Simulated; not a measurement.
# CH3BrSiZn: results and run times by method

CH3BrSiZn has 7 atoms, and is taken here as neutral and with spin multiplicity 1. A run at the CCSD(T)/def2-SVP level (110 basis functions) needed 20 s, on 2 threads of an Arm Neoverse V2. Every run below took under a minute.

Neighbour distances: Si–Br 2.30 Å, Zn–Si 2.62 Å, Si–C 1.91 Å, C–H 1.10 to 1.11 Å. Single points, computed with an electronic-structure code. Each one ran with 2 threads of an Arm Neoverse V2.
- PBE0 (def2-TZVPD, 215 functions; also forces): 13 s; energy −4682.27913 hartree, HOMO–LUMO gap 3.20 eV, dipole 2.89 D
- MP2 (def2-TZVPP, 227 functions; 20 frozen orbitals): 11 s; energy −4680.18893 hartree, correlation energy −1.39254 hartree
- CCSD(T) (def2-SVP, 110 functions; 20 frozen orbitals): 20 s; energy −4678.94877 hartree, correlation energy −0.85936 hartree

No ratio to PBE0/def2-TZVPD is drawn for MP2/def2-TZVPP or CCSD(T)/def2-SVP, since the runs differ in settings.

Another geometry was used too. Neighbour distances: Si–Br 2.44 Å, Zn–Si 2.38 Å, Si–C 1.92 Å, C–H 1.09 Å. Single point, run with an electronic-structure code. Settings: def2-SVP (110 functions); no search from other starts. r²SCAN-D4 took 2.6 s on 2 threads of an Arm Neoverse V2. Result: energy −4682.19415 hartree.

The CCSD(T)/def2-SVP run was launched with `dft run input.yaml --threads 2 --pin off --max-ram 4350MiB --events-out events.jsonl --progress --plain --runs-dir runs`.

Each time is the wall time of a single run on a shared host, where other jobs can slow it. The times of the program are those of a development build of December 2026. Unless noted, its times include a search for a lower state from other starts. The results hold for the settings shown, and need not be converged.
